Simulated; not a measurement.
# The cost of calculations on Al3H

Al3H has 4 atoms, and is taken here as neutral and with spin multiplicity 5, which need not be its ground state. A run at the CCSDT(Q)/cc-pVDZ level (59 basis functions) took 2.2 min, on 1 thread of an Arm Neoverse N1. Every run below took under five minutes.

Neighbour distances: Al–Al 2.59 Å, Al–H 1.87 Å. Single points, run with an electronic-structure code.

| Method | Basis | Energy (hartree) | Correlation energy (hartree) | Wall time | Hardware | Notes |
| --- | --- | --- | --- | --- | --- | --- |
| PBE | cc-pVDZ (59 functions) | −727.31784 | – | 27 s | 1 thread, Arm Neoverse N1 | unrestricted |
| revPBE | cc-pVDZ (59 functions) | −727.57498 | – | 25 s | 1 thread, Arm Neoverse N1 | unrestricted |
| r²SCAN | cc-pVDZ (59 functions) | −727.64294 | – | 74 s | 1 thread, Arm Neoverse N1 | unrestricted |
| HF | cc-pVDZ (59 functions) | −726.19233 | – | 7.0 s | 1 thread, Arm Neoverse N1 | unrestricted |
| B3LYP | cc-pVDZ (59 functions) | −727.76871 | – | 29 s | 1 thread, Arm Neoverse N1 | unrestricted |
| PBE0 | cc-pVDZ (59 functions) | −727.38251 | – | 24 s | 1 thread, Arm Neoverse N1 | unrestricted |
| ωB97M-V | cc-pVDZ (59 functions) | −727.64806 | – | 88 s | 1 thread, Arm Neoverse N1 | unrestricted |
| B2PLYP | cc-pVDZ (59 functions) | −727.34779 | – | 33 s | 1 thread, Arm Neoverse N1 | 15 frozen orbitals; unrestricted |
| RPA@PBE | cc-pVDZ (59 functions) | −726.47934 | −0.31607 | 37 s | 1 thread, Arm Neoverse N1 | 15 frozen orbitals; unrestricted |
| MRCISD+Q(10,11) | cc-pVDZ (59 functions) | −726.37759 | – | 58 s | 1 thread, Arm Neoverse N1 | frozen core; restricted open-shell |
| CCSD(T) | cc-pVDZ (59 functions) | −726.37581 | −0.18348 | 47 s | 1 thread, Arm Neoverse N1 | 15 frozen orbitals; unrestricted |
| CCSD(T) | cc-pVTZ (116 functions) | −726.42596 | −0.21153 | 40 s | 1 × NVIDIA H100 + 2 threads, AMD EPYC 7R13 (Zen 3) | 15 frozen orbitals; unrestricted; also forces |
| CCSDT(Q) | cc-pVDZ (59 functions) | −726.37972 | −0.18739 | 2.2 min | 1 thread, Arm Neoverse N1 | 15 frozen orbitals; unrestricted |

No ratio to PBE/cc-pVDZ is drawn for the higher levels, because of different hardware or settings or searches for a lower state. CCSDT(Q)/cc-pVDZ lies 3.91 millihartree below CCSD(T)/cc-pVDZ. The T1 diagnostic reaches 0.055, so coupled cluster is less dependable here than usual.

Another geometry was used too. Neighbour distances: Al–Al 2.54 Å, Al–H 1.60 Å. Single points, computed with an electronic-structure code. Settings: def2-TZVP (117 functions); unrestricted; no search from other starts; started from an earlier run. Each run used 4 threads of an Intel Xeon 6975P-C (Granite Rapids).

| Method | Energy (hartree) | Correlation energy (hartree) | Wall time | Notes |
| --- | --- | --- | --- | --- |
| PBE-D4 | −727.39574 | – | 0.70 s |  |
| MP2 | −726.41788 | −0.15720 | 0.50 s | 15 frozen orbitals |

No cost ratio is given, because of a start from an earlier run.

The CCSDT(Q)/cc-pVDZ run was launched with `dft run in.yaml --threads 1 --pin off --events-out ev --progress --plain --max-ram 2393MiB`.

Times are wall-clock times, each measured once on a host shared with other jobs, which makes it rough. Other jobs may have used the GPU too. The program was a development build of December 2026, and later builds may differ in speed. Unless noted, its times include a search for a lower state from other starts. The results hold for the settings shown, and need not be converged.
